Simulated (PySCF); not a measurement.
# C2H10B2NOP at 2 levels of theory: results, times and hardware

C2H10B2NOP (SMILES BOB(P)N(C)C) has 17 atoms, and is taken here as neutral and with spin multiplicity 1. A TDDFT calculation at the PBE0/def2-SVPD level (227 basis functions) finished in 39 s in PySCF, on 1 thread of an Arm Neoverse V1. Every run below took under five minutes.

Neighbour distances include: B–P 1.95 Å, B–O 1.30 to 1.32 Å, C–N 1.44 to 1.45 Å, B–N 1.41 Å. TDDFT calculations with polarisability, run with PySCF 2.14.0 (with in-house routines). Settings: density fitting. Hardware for each run: 1 thread of an Arm Neoverse V1.

| Method | Basis | Lowest singlet excitation (eV) | HOMO–LUMO gap (eV) | Wall time | Notes |
| --- | --- | --- | --- | --- | --- |
| revPBE | aug-cc-pVDZ (255 functions) | 4.11 | 4.07 | 88 s | 3 singlets and 2 triplets |
| PBE0 | def2-SVPD (227 functions) | 5.14 | 6.25 | 39 s | 6 singlets and 2 triplets |

No cost ratio is given, since the runs differ in settings.

Times are wall-clock times, each measured once on a shared host, where other jobs can slow it. Results belong to these settings; their convergence is not shown here.
